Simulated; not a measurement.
# BaSb2: results and run times by method

The system is a crystal of composition BaSb2. A relaxation of cell and atoms at the r²SCAN level (6 atoms, 8×8×4 k mesh) took 7.3 min, on 1 thread of an Arm Neoverse V2. Every run below took under ten minutes.

Starting cell: 6 atoms, space group P2_1/m, edges of 5.227, 4.439 and 9.642 Å, angles of 90°, 101.2° and 90°, 36.58 Å³ per atom. Relaxations of cell and atoms, run with an electronic-structure code. Settings: an 8×8×4 k mesh; no spin polarisation.
- PBE (plane waves to 420 eV with PAW): 2.9 min on 1 thread of an Intel Xeon 6975P-C (Granite Rapids); relaxed volume 36.03 Å³/atom, no gap
- r²SCAN (plane waves to 500 eV with PAW): 7.3 min on 1 thread of an Arm Neoverse V2; relaxed volume 36.20 Å³/atom, no gap

No cost ratio is given, since the runs differ in hardware and settings.

The r²SCAN run was launched with `dft run input.yaml --threads 1 --pin off --max-ram 2560MiB --backend cpu --events-out ev --progress --plain --runs-dir out`.

Times are wall-clock times, each measured once on a shared host, where other jobs can slow it. The program was a development build of December 2026, and later builds may differ in speed. Results belong to these settings; their convergence is not shown here.
